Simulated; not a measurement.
# How long does CCSD(T) take for AlBO?

AlBO has 3 atoms, and is taken here as neutral and with spin multiplicity 3, which need not be its ground state. A run at the CCSD(T)/def2-QZVPP level (184 basis functions) took 2.8 min, on 4 threads of an Arm Neoverse V2. Every run below took under five minutes.

Neighbour distances: Al–O 1.76 Å, B–O 1.28 Å. Single points, run with an electronic-structure code. Settings: unrestricted.

| Method | Basis | Energy (hartree) | Correlation energy (hartree) | Wall time | Hardware | Notes |
| --- | --- | --- | --- | --- | --- | --- |
| BLYP | def2-QZVPP (184 functions) | −342.47373 | – | 25 s | 1 thread, Arm Neoverse V2 |  |
| PBE | def2-QZVPP (184 functions) | −342.22289 | – | 25 s | 1 thread, Arm Neoverse V2 |  |
| B97M-V | def2-QZVPP (184 functions) | −342.39959 | – | 67 s | 1 thread, Arm Neoverse V2 |  |
| r²SCAN | def2-QZVPP (184 functions) | −342.39258 | – | 54 s | 1 thread, Arm Neoverse V2 |  |
| HF | def2-QZVPP (184 functions) | −341.48109 | – | 15 s | 1 thread, Arm Neoverse V2 |  |
| B3LYP | def2-QZVPP (184 functions) | −342.49695 | – | 19 s | 1 thread, Arm Neoverse V2 |  |
| PBE0 | def2-QZVPP (184 functions) | −342.23795 | – | 12 s | 1 thread, Arm Neoverse V2 |  |
| ωB97M-V | def2-QZVPP (184 functions) | −342.41908 | – | 24 s | 1 thread, Arm Neoverse V2 |  |
| B2PLYP | def2-QZVPP (184 functions) | −342.28977 | – | 29 s | 1 thread, Arm Neoverse V2 | 7 frozen orbitals |
| RPA@PBE | cc-pVDZ (46 functions) | −341.84442 | −0.49244 | 6.0 s | 1 thread, AMD EPYC 7R13 (Zen 3) | 7 frozen orbitals |
| CCSD(T) | def2-QZVPP (184 functions) | −341.86080 | −0.37970 | 2.8 min | 4 threads, Arm Neoverse V2 | 7 frozen orbitals |
| CCSDT(Q) | cc-pVDZ (46 functions) | −341.71289 | −0.29263 | 9.0 s | 1 × NVIDIA H100 + 2 threads, AMD EPYC 7R13 (Zen 3) | 7 frozen orbitals |

No ratio to PBE/def2-QZVPP is drawn for the higher levels, because of different hardware or settings or searches for a lower state. The T1 diagnostic reaches 0.059, so coupled cluster is less dependable here than usual.

The CCSD(T)/def2-QZVPP run was launched with `dft run in.yaml --threads 4 --pin off --events-out ev --progress --plain --max-ram 9574MiB`.

Times are wall-clock times, each measured once on a shared host, where other jobs can slow it. Other jobs may have used the GPU too. The program was a development build of December 2026, and later builds may differ in speed. Unless noted, its times include a search for a lower state from other starts. Results belong to these settings; their convergence is not shown here.
